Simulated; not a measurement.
# Timings for Hg3Cd5Te8: PBEsol and HSE06

The system is a periodic cell of composition Hg3Cd5Te8. A run at the HSE06 level (128 atoms, 1×1×1 k mesh) finished in 6.8 min, on one NVIDIA GB200 GPU and 8 threads of an Arm Neoverse V2.

Cell: 128 atoms, space group P1, edges of 18.377 Å, angles of 60°, 34.29 Å³ per atom. Single point with forces, populations and analysis of states, computed with an electronic-structure code. Settings: plane waves to 420 eV with PAW; a 1×1×1 k mesh; no spin polarisation. HSE06 took 6.8 min on one NVIDIA GB200 GPU and 8 threads of an Arm Neoverse V2. Result: gap 0.95 eV, largest force 0.115 eV/Å.

Starting cell: 128 atoms, space group P1, edges of 18.377 Å, angles of 60°, 34.28 Å³ per atom. Relaxation of the atoms and part of the cell, computed with an electronic-structure code. Further output: populations. Settings: plane waves to 420 eV with PAW; a 1×1×1 shifted k mesh; no spin polarisation. PBEsol took 17 s on one NVIDIA GB200 GPU and 8 threads of an Arm Neoverse V2. Result: relaxed volume 34.29 Å³/atom, gap 1.11 eV.

The HSE06 run was launched with `dft run in.yaml --threads 8 --pin off --max-ram 118750MiB --runs-dir r --events-out ev --progress --plain --backend cuda --devices 0, --max-vram 170GiB`.

Each time is the wall time of a single run on a host shared with other jobs, which makes it rough. Other jobs may have used the GPU too. The times of the program are those of a development build of December 2026. Gaps are read on the k mesh, which can miss the band edges. Results belong to these settings; their convergence is not shown here.
